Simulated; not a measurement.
# What MP2 and CCSD(T) cost for B2SiHOF

B2SiHOF has 6 atoms, and is taken here as neutral and with spin multiplicity 1. A run at the CCSD(T)/def2-SVP level (79 basis functions) finished in 4.8 s, on 1 thread of an Intel Xeon 6975P-C (Granite Rapids). Every run below took under ten seconds.

Neighbour distances include: B–Si 1.85 to 1.87 Å, B–F 1.30 Å, B–O 1.33 Å, B–B 1.86 Å. Single points, run with an electronic-structure code. Hardware for each run: 1 thread of an Intel Xeon 6975P-C (Granite Rapids).

| Method | Basis | Energy (hartree) | Correlation energy (hartree) | Wall time | Notes |
| --- | --- | --- | --- | --- | --- |
| MP2 | def2-TZVPP (180 functions) | −514.07258 | −0.78987 | 5.1 s | 9 frozen orbitals |
| CCSD(T) | def2-SVP (79 functions) | −513.57788 | −0.67310 | 4.8 s | 9 frozen orbitals |

No cost ratio is given, since the runs differ in settings.

The CCSD(T)/def2-SVP run was launched with `dft run input.yaml --threads 1 --pin off --max-ram 2610MiB --events-out events.jsonl --progress --plain --runs-dir runs`.

Each time is the wall time of a single run on a host shared with other jobs, which makes it rough. The program was a development build of December 2026, and later builds may differ in speed. Unless noted, its times include a search for a lower state from other starts. The results hold for the settings shown, and need not be converged.
